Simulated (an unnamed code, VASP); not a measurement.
# Ti3N3: results and run times by method

The system is a slab of composition Ti3N3. A run at the r²SCAN level (6 atoms, 11×11×1 k mesh) finished in 9.4 s in the unnamed code, on 2 threads of an Intel Xeon 6975P-C (Granite Rapids).

Starting cell: 6 atoms, edges of 3.003, 3.003 and 21.130 Å, angles of 90°, 90° and 120°. Relaxation of the atoms, run with VASP 6.6.1. Settings: plane waves to 520 eV with PAW (N, Ti_sv); a 12×12×1 k mesh; no spin polarisation; PBE. Result: no gap.

Another structure of this composition: 6 atoms, edges of 2.993, 2.993 and 20.233 Å, angles of 90°. Single point with forces and stress, computed with the unnamed code. Settings: plane waves to 500 eV with PAW; an 11×11×1 k mesh; no spin polarisation. r²SCAN took 9.4 s on 2 threads of an Intel Xeon 6975P-C (Granite Rapids). Result: no gap, largest force 0.006 eV/Å.

The r²SCAN run was launched with `dft run input.yaml --threads 2 --pin off --max-ram 4096MiB --backend cpu --events-out ev --progress --plain --runs-dir out`.

Times are wall-clock times, each measured once on a shared host, where other jobs can slow it. The times of the unnamed code are those of a development build of December 2026. The results hold for the settings shown, and need not be converged.
